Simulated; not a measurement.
C2H3F2O: results and run times by method

C2H3F2O (SMILES O[C+](F)CF) has 8 atoms, and is taken here with a charge of +1 and with spin multiplicity 3, which need not be its ground state. A run at the PBE0/def2-TZVPD level (221 basis functions) took 48 s, on 1 thread of an AMD EPYC (Zen 3). Every run below took under a minute.

Neighbour distances include: C–F 1.27 to 1.34 Å, C–O 1.25 Å, C–C 1.48 Å, O–H 0.99 Å. Single point, computed with an electronic-structure code. Settings: def2-TZVPD (221 functions); unrestricted. PBE0 took 48 s on 1 thread of an AMD EPYC (Zen 3). Result: energy −352.16096 hartree.

Another geometry was used too. Neighbour distances include: C–F 1.29 to 1.34 Å, C–O 1.24 Å, C–C 1.47 Å, O–H 0.99 Å. Single point, computed with an electronic-structure code. Settings: def2-SVP (85 functions); unrestricted; no search from other starts. r²SCAN-D4 took 13 s on 1 thread of an AMD EPYC (Zen 3). Result: energy −351.94257 hartree.

The PBE0/def2-TZVPD run was launched with:
    dft run input.yaml --threads 1 --pin off --max-ram 2610MiB --events-out events.jsonl --progress --plain --runs-dir runs

Each time is the wall time of a single run on a shared host, where other jobs can slow it. The times of the program are those of a development build of December 2026. Unless noted, its times include a search for a lower state from other starts. Results belong to these settings; their convergence is not shown here.
